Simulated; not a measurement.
# The cost of calculations on C8H24N4Zr

C8H24N4Zr has 37 atoms, and is taken here as neutral and with spin multiplicity 1. A run at the CCSD(T)/def2-SVP level (307 basis functions) finished in 14 s, on one NVIDIA H100 GPU and 11 threads of an AMD EPYC 7R13 (Zen 3). Every run below took under a minute.

Neighbour distances: Zr–N 2.06 Å, Zr–C 2.99 to 3.00 Å, C–N 1.44 Å, C–H 1.10 to 1.11 Å. Single points, run with an electronic-structure code. Settings: core potential. Each one ran with one NVIDIA H100 GPU and 11 threads of an AMD EPYC 7R13 (Zen 3).

| Method | Basis | Energy (hartree) | Dipole (D) | Wall time | Notes |
| --- | --- | --- | --- | --- | --- |
| LDA | def2-TZVPP | −580.75421 | 0.01 | 3.1 s | also forces |
| PBE-D4 | def2-TZVPP | −585.00045 | 0.01 | 3.2 s | also forces |
| B97M-V | def2-TZVPP | −585.65423 | 0.01 | 5.1 s | also forces |
| r²SCAN-D4 | def2-TZVPP | −585.38047 | 0.01 | 3.9 s | also forces |
| B3LYP-D4 | def2-TZVPP | −585.76505 | 0.01 | 3.7 s | also forces |
| PBE0-D4 | def2-TZVPP | −585.03425 | 0.01 | 3.5 s | also forces |
| ωB97M-V | def2-TZVPP | −585.30387 | 0.01 | 5.8 s | also forces |
| B2PLYP | def2-TZVPP | −585.09935 | – | 5.0 s |  |
| MP2 | def2-TZVPP | −584.16565 | – | 3.2 s |  |
| CCSD(T) | def2-SVP (307 functions) | −583.25337 | – | 14 s |  |

No ratio to PBE-D4/def2-TZVPP is drawn for the higher levels, because of different settings or a GPU on a shared host.

Times are wall-clock times, each measured once on a host shared with other jobs, which makes it rough. Other jobs may have used the GPU too. The program was a development build of December 2026, and later builds may differ in speed. Unless noted, its times include a search for a lower state from other starts. The results hold for the settings shown, and need not be converged.
